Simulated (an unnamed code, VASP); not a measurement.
RbRhI4: PBEsol and r²SCAN

The system is a crystal of composition RbRhI4. A relaxation of cell and atoms at the r²SCAN+rVV10 level (6 atoms, 4×4×6 k mesh) needed 4.0 min in the unnamed code, on 2 threads of an Arm Neoverse V1.

Starting cell: 6 atoms, space group Cmmm, edges of 7.721, 7.721 and 4.125 Å, angles of 90°, 90° and 91.2°, 40.98 Å³ per atom. Relaxation of cell and atoms, computed with the unnamed code. Settings: plane waves to 500 eV with PAW; a 4×4×6 k mesh; no spin polarisation. r²SCAN+rVV10 took 4.0 min on 2 threads of an Arm Neoverse V1. Result: relaxed volume 40.45 Å³/atom, gap 0.53 eV.

The cell is the same as at the start above. Single point with forces and stress, computed with VASP 6.6.1. Settings: plane waves to 500 eV with PAW (I, Rb_sv, Rh_pv); a 4×4×4 k mesh; no spin polarisation; PBEsol with 1 MPI rank on an Intel Xeon. Result: gap 0.31 eV, pressure 0.0 GPa.

The r²SCAN+rVV10 run was launched with:
    dft run input.yaml --threads 2 --pin off --max-ram 2211MiB --backend cpu --events-out ev --progress --plain --runs-dir out

Times are wall-clock times, each measured once on a host shared with other jobs, which makes it rough. The times of the unnamed code are those of a development build of December 2026. Gaps are read on the k mesh, which can miss the band edges. Results belong to these settings; their convergence is not shown here.
